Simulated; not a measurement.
# MgCdSe2: results and run times by method

The system is a crystal of composition MgCdSe2. A run at the G₀W₀@PBE level (4 atoms, 4×4×2 k mesh) finished in 24 min, on 2 threads of an Arm Neoverse V1.

Cell: 4 atoms, space group P-4m2, edges of 4.280, 4.280 and 6.010 Å, angles of 90°, 27.53 Å³ per atom. Single points, computed with an electronic-structure code. Settings: no spin polarisation.

| Method | Basis | k mesh | Gap (eV) | Pressure (GPa) | Largest force (eV/Å) | Wall time | Hardware | Notes |
| --- | --- | --- | --- | --- | --- | --- | --- | --- |
| PBE | PAW, 420 eV | 4×4×4 | 1.50 | 1.3 | 0.037 | 2.9 s | 4 threads, Arm Neoverse N1 | also forces and stress |
| r²SCAN | PAW, 500 eV | 6×6×4 | 2.05 | 0.0 | 0.001 | 9.4 s | 2 threads, Arm Neoverse V2 | also forces and stress |
| HSE06 | PAW, 420 eV | 4×4×2 | 2.46 | 0.2 | 0.002 | 31 s | 4 threads, Arm Neoverse V2 | also forces, stress and bands on a path |
| HSE06 | PAW, 420 eV | 4×4×4 | 2.46 | 0.2 | 0.004 | 75 s | 2 threads, Intel Xeon 6975P-C (Granite Rapids) | also forces, stress and bands on a path |
| PBE0 | PAW, 420 eV | 4×4×4 | 3.10 | 0.2 | 0.013 | 79 s | 2 threads, Intel Xeon 6975P-C (Granite Rapids) | also forces, stress and bands on a path |
| G₀W₀@HSE06 | PAW, 420 eV | 4×4×2 | 3.06 | – | – | 11 min | 2 threads, Arm Neoverse V1 | 414 empty bands; screening to 140 eV; contour deformation |
| G₀W₀@LDA | PAW, 420 eV | 4×4×2 | 2.31 | – | – | 6.1 min | 2 threads, Arm Neoverse V1 | 414 empty bands; screening to 140 eV; contour deformation |
| G₀W₀@PBE | PAW, 420 eV | 4×4×2 | 2.50 | – | – | 24 min | 2 threads, Arm Neoverse V1 | 760 empty bands; screening to 210 eV; contour deformation |

No ratio to PBE is drawn for the higher levels, since the runs differ in hardware and settings. From PBE to HSE06 (4×4×4 mesh) the gap goes from 1.50 to 2.46 eV. The 3.06 eV of G₀W₀@HSE06 is a quasiparticle gap; its starting point has 2.46 eV.

Starting cell: 4 atoms, space group P-4m2, edges of 4.321, 4.321 and 6.066 Å, angles of 90°, 28.31 Å³ per atom. Relaxation of cell and atoms, computed with an electronic-structure code. Settings: plane waves to 500 eV with PAW; a 6×6×4 k mesh; no spin polarisation. r²SCAN took 26 s on 2 threads of an Intel Xeon 6975P-C (Granite Rapids). Result: relaxed volume 27.53 Å³/atom, gap 2.05 eV.

The G₀W₀@PBE run was launched with `dft run input.yaml --threads 2 --pin off --max-ram 3686MiB --backend cpu --events-out ev --progress --plain --runs-dir out`.

Times are wall-clock times, each measured once on a host shared with other jobs, which makes it rough. The times of the program are those of a development build of December 2026. Gaps are read on the k mesh, which can miss the band edges. Results belong to these settings; their convergence is not shown here.
